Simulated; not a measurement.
# C2H3F2 at 2 levels of theory: results, times and hardware

C2H3F2 (SMILES [CH2-][F+][CH-]F) has 7 atoms, and is taken here with a charge of −1 and with spin multiplicity 1. A run at the r²SCAN-D4/def2-SVPD level (110 basis functions) needed 1.2 s, on 2 threads of an Arm Neoverse V2. Every run below took under ten seconds.

Neighbour distances: C–F 1.42 to 1.55 Å, C–H 1.12 to 1.13 Å. Single points, computed with an electronic-structure code. Hardware for each run: 2 threads of an Arm Neoverse V2.

| Method | Basis | Energy (hartree) | Wall time | Notes |
| --- | --- | --- | --- | --- |
| r²SCAN-D4 | def2-SVPD (110 functions) | −277.17058 | 1.2 s | no search from other starts |
| HF | STO-3G (23 functions) | −272.27809 | 0.06 s |  |

No cost ratio is given, since the runs differ in settings.

The r²SCAN-D4/def2-SVPD run was launched with `dft run input.yaml --threads 2 --pin off --max-ram 4350MiB --events-out events.jsonl --progress --plain --runs-dir runs`.

Each time is the wall time of a single run on a host shared with other jobs, which makes it rough. The times of the program are those of a development build of December 2026. Unless noted, its times include a search for a lower state from other starts. The results hold for the settings shown, and need not be converged.
